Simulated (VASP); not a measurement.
# The cost of calculations on CsB5O8

The system is a periodic cell of composition CsB5O8. A run at the r²SCAN level (56 atoms, 3×3×3 k mesh) finished in 9.4 min in VASP, on one NVIDIA H100 GPU and 4 MPI ranks on an AMD EPYC 7R13 (Zen 3). Every run below took under ten minutes.

Cell: 56 atoms, space group Pnma, edges of 8.133, 9.708 and 8.449 Å, angles of 90°, 11.91 Å³ per atom. Single points with forces, stress and field gradients, run with VASP 6.6.1. Settings: a 3×3×3 k mesh; no spin polarisation.

| Method | Basis | Gap (eV) | Pressure (GPa) | Largest force (eV/Å) | Wall time | Hardware |
| --- | --- | --- | --- | --- | --- | --- |
| PBE | PAW (B, Cs_sv, O), 520 eV | 5.96 | 0.1 | 0.047 | 5.0 min | 1 × NVIDIA H100 + 1 MPI rank, AMD EPYC 7R13 (Zen 3) |
| r²SCAN | PAW (B, Cs_sv, O), 580 eV | 6.54 | −3.7 | 0.292 | 9.4 min | 1 × NVIDIA H100 + 4 MPI ranks, AMD EPYC 7R13 (Zen 3) |

No cost ratio is given, since the runs differ in hardware and settings. The time of r²SCAN includes a first step with PBE, which took 4.5 min. A busy host probably lengthened the run of r²SCAN.

Each step of the r²SCAN run was launched with `mpirun -np 4 vasp_std > vasp.out`.

Times are wall-clock times, each measured once on a host shared with other jobs, which makes it rough. Other jobs may have used the GPU too. Gaps are read on the k mesh, which can miss the band edges. The results hold for the settings shown, and need not be converged.
